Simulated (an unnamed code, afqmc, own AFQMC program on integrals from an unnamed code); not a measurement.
# C2H7ClHfNSe at 9 levels of theory: results, times and hardware

C2H7ClHfNSe has 13 atoms, and is taken here as neutral and with spin multiplicity 4, which need not be its ground state. A run at the CCSD(T)/def2-TZVPP level (337 basis functions) needed 1.8 min in the unnamed code, on one NVIDIA H100 GPU and 2 threads of an AMD EPYC 7R13 (Zen 3).

Neighbour distances include: Hf–Se 2.64 Å, Hf–Cl 2.39 Å, Hf–N 2.23 Å, C–N 1.44 Å. Single points, run with the unnamed code. Settings: unrestricted; core potential. Hardware for each run: one NVIDIA H100 GPU and 2 threads of an AMD EPYC 7R13 (Zen 3).

| Method | Basis | Energy (hartree) | Correlation energy (hartree) | Wall time | Notes |
| --- | --- | --- | --- | --- | --- |
| PBE | def2-TZVP (260 functions) | −3044.32591 | – | 15 s |  |
| r²SCAN | def2-TZVP (260 functions) | −3044.94175 | – | 12 s |  |
| B3LYP | def2-TZVP (260 functions) | −3045.10414 | – | 8.0 s |  |
| PBE0 | def2-TZVP (260 functions) | −3044.42104 | – | 12 s |  |
| ωB97M-V | def2-TZVP (260 functions) | −3044.71007 | – | 35 s |  |
| B2PLYP | def2-TZVP (260 functions) | −3044.17808 | – | 20 s | 26 frozen orbitals |
| MP2 | def2-QZVPP (621 functions) | −3042.30391 | −1.02766 | 63 s | 26 frozen orbitals |
| CCSD(T) | def2-TZVPP (337 functions) | −3042.28501 | −1.07565 | 1.8 min | 26 frozen orbitals |

No ratio to PBE/def2-TZVP is drawn for the higher levels, because of different settings or searches for a lower state.

The geometry is the same as above. Single point, run with afqmc (an in-house AFQMC program). Settings: def2-SVP (159 functions); unrestricted; 37 correlated electrons; integrals made beforehand. AFQMC/CISD (phaseless, with the CISD trial state; statistical error 0.71 millihartree) result: energy −3041.44793 hartree.

The CCSD(T)/def2-TZVPP run was launched with `dft run in.yaml --threads 2 --pin off --events-out ev --progress --plain --max-ram 34560MiB --backend cuda --devices 0, --max-vram 37GiB`.

Times are wall-clock times, each measured once on a host shared with other jobs, which makes it rough. Other jobs may have used the GPU too. The times of the unnamed code are those of a development build of December 2026. Unless noted, its times include a search for a lower state from other starts. Results belong to these settings; their convergence is not shown here.
